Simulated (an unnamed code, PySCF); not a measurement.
Timings for GaBH4O: PBE, CCSD(T) and more

GaBH4O (SMILES B[O][GaH2]) has 7 atoms, and is taken here as neutral and with spin multiplicity 1. A run at the CCSD(T)/def2-TZVPP level (166 basis functions) needed 66 s in the unnamed code, on 2 threads of an Arm Neoverse N1.

Neighbour distances: Ga–O 1.79 Å, B–O 1.33 Å, Ga–H 1.56 Å, B–H 1.21 Å. Single points, computed with the unnamed code. Each run used 2 threads of an Arm Neoverse N1.

Method      Basis                       Energy (hartree)  Correlation energy (hartree)  HOMO–LUMO gap (eV)  Dipole (D)  Wall time  Notes
BLYP-D4     def2-TZVPP (166 functions)  −2027.46158       –                             3.84                –           3.1 s
revPBE-D4   def2-TZVPP (166 functions)  −2027.24568       –                             3.93                –           2.7 s
B97M-V      def2-TZVPP (166 functions)  −2027.03336       –                             4.27                –           13 s
r²SCAN-D4   def2-TZVPP (166 functions)  −2027.34414       –                             4.45                2.13        7.0 s      also forces
HSE06-D4    def2-TZVPP (166 functions)  −2027.03083       –                             5.26                –           4.0 s
PBE0-D4     def2-TZVPP (166 functions)  −2027.03726       –                             6.03                –           3.7 s
r²SCANh-D4  def2-TZVPP (166 functions)  −2027.32824       –                             5.24                –           7.0 s
PBE-QIDH    def2-TZVPP (166 functions)  −2026.68587       –                             –                   –           7.0 s      11 frozen orbitals
MP2         def2-QZVPP (323 functions)  −2026.10445       −0.84120                      –                   –           24 s       11 frozen orbitals
RPA@PBE     def2-TZVPP (166 functions)  −2026.09306       −0.93235                      –                   –           6.5 s      11 frozen orbitals
CCSD(T)     def2-TZVPP (166 functions)  −2025.82557       −0.60854                      –                   –           66 s       11 frozen orbitals

At the same numerical settings on the same kind of machine, PBE-QIDH/def2-TZVPP took about 2.3 times as long as BLYP-D4/def2-TZVPP, RPA@PBE/def2-TZVPP about 2.1 times and CCSD(T)/def2-TZVPP about 22 times. No ratio to BLYP-D4/def2-TZVPP is drawn for r²SCAN-D4/def2-TZVPP or MP2/def2-QZVPP, since the runs differ in settings.

Another geometry was used too. Neighbour distances: Ga–O 1.72 Å, B–O 1.33 Å, Ga–H 1.54 Å, B–H 1.18 Å. Single points, run with PySCF 2.14.0.

Method  Basis                   Energy (hartree)  HOMO–LUMO gap (eV)  Dipole (D)  Hardware                         Notes
PBE     cc-pVDZ (75 functions)  −2026.90056       4.23                1.58        1 thread, Arm Neoverse V2
r²SCAN  6-31G (53 functions)    −2026.91653       4.80                1.62        1 thread, Intel Xeon at 2.7 GHz  also forces
B3LYP   6-31G (53 functions)    −2027.05487       5.86                1.66        1 thread, Intel Xeon at 2.7 GHz  also forces

The CCSD(T)/def2-TZVPP run was launched with:
    dft run in.yaml --threads 2 --pin off --events-out ev --progress --plain --max-ram 4352MiB

Each time is the wall time of a single run on a shared host, where other jobs can slow it. The times of the unnamed code are those of a development build of December 2026. Unless noted, its times include a search for a lower state from other starts. Results belong to these settings; their convergence is not shown here.
